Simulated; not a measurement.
# Timings for SrHfO3: PBEsol and HSE06

The system is a periodic cell of composition SrHfO3. A run at the HSE06+SOC level (40 atoms, 1×1×1 k mesh) finished in 14 min, on 7 threads of an Arm Neoverse V2.

Cell: 40 atoms, edges of 8.138 Å, angles of 90°, 13.48 Å³ per atom. Single point with forces, populations and analysis of states, computed with an electronic-structure code. Settings: plane waves to 420 eV with PAW; a 1×1×1 k mesh; noncollinear spin. HSE06+SOC took 14 min on 7 threads of an Arm Neoverse V2. Result: gap 5.69 eV, largest force 0.131 eV/Å.

Starting cell: 40 atoms, edges of 8.214 Å, angles of 90°, 13.86 Å³ per atom. Relaxation of the atoms and part of the cell, computed with an electronic-structure code. Further output: populations. Settings: plane waves to 420 eV with PAW; a 1×1×1 shifted k mesh; no spin polarisation; symmetry off. PBEsol took 67 s on 7 threads of an Arm Neoverse V2. Result: relaxed volume 13.48 Å³/atom, gap 4.81 eV.

The HSE06+SOC run was launched with `dft run in.yaml --threads 7 --pin off --max-ram 13300MiB --runs-dir r --events-out ev --progress --plain`.

Each time is the wall time of a single run on a shared host, where other jobs can slow it. The program was a development build of December 2026, and later builds may differ in speed. With spin, its times can include a search for a lower state. Gaps are read on the k mesh, which can miss the band edges. The 1×1×1 mesh is coarse, and a denser one would cost more. Results belong to these settings; their convergence is not shown here.
